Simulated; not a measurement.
# CeRu2Si2 at 2 levels of theory: results, times and hardware

The system is a crystal of composition CeRu2Si2. A run at the r²SCAN level (5 atoms, 7×7×7 k mesh) needed 19 s, on 2 threads of an Arm Neoverse V2.

Cell: 5 atoms, space group I4/mmm, edges of 5.722 Å, angles of 137.1°, 137.1° and 62.3°, 17.15 Å³ per atom. Single points with forces and stress, computed with an electronic-structure code. Settings: no spin polarisation.

| Method | Basis | k mesh | Gap (eV) | Pressure (GPa) | Largest force (eV/Å) | Wall time | Hardware | Notes |
| --- | --- | --- | --- | --- | --- | --- | --- | --- |
| PBE | PAW, 420 eV | 9×9×9 | none | −0.3 | 0.071 | 7.6 s | 2 threads, AMD EPYC 7R32 (Zen 2) | also fields on a grid |
| r²SCAN | PAW, 500 eV | 7×7×7 | none | −2.6 | 0.383 | 19 s | 2 threads, Arm Neoverse V2 |  |

No cost ratio is given, since the runs differ in hardware and settings.

The r²SCAN run was launched with `dft run input.yaml --threads 2 --pin off --max-ram 5632MiB --backend cpu --events-out ev --progress --plain --runs-dir out`.

Each time is the wall time of a single run on a host shared with other jobs, which makes it rough. The times of the program are those of a development build of December 2026. Some runs may not have reached the lowest state. Results belong to these settings; their convergence is not shown here.
